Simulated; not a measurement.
# CH3FMgS at 2 levels of theory: results, times and hardware

CH3FMgS (SMILES C[S][Mg][F]) has 7 atoms, and is taken here as neutral and with spin multiplicity 3, which need not be its ground state. A run at the PBE0/def2-TZVPD level (185 basis functions) needed 52 s, on 1 thread of an Intel Xeon at 2.5 GHz (Skylake/Cascade Lake). Every run below took under a minute.

Neighbour distances: Mg–S 2.31 Å, C–S 1.85 Å, Mg–F 1.77 Å, C–H 1.11 Å. Single point, run with an electronic-structure code. Settings: def2-TZVPD (185 functions); unrestricted. PBE0 took 52 s on 1 thread of an Intel Xeon at 2.5 GHz (Skylake/Cascade Lake). Result: energy −737.66695 hartree.

Another geometry was used too. Neighbour distances: Mg–S 2.30 Å, C–S 1.82 Å, Mg–F 1.73 Å, C–H 1.09 Å. Single point, run with an electronic-structure code. Settings: def2-SVP (79 functions); unrestricted; no search from other starts. r²SCAN-D4 took 7.8 s on 1 thread of an Intel Xeon at 2.5 GHz (Skylake/Cascade Lake). Result: energy −737.58530 hartree.

The PBE0/def2-TZVPD run was launched with `dft run input.yaml --threads 1 --pin off --max-ram 2610MiB --events-out events.jsonl --progress --plain --runs-dir runs`.

Each time is the wall time of a single run on a host shared with other jobs, which makes it rough. The times of the program are those of a development build of December 2026. Unless noted, its times include a search for a lower state from other starts. Results belong to these settings; their convergence is not shown here.
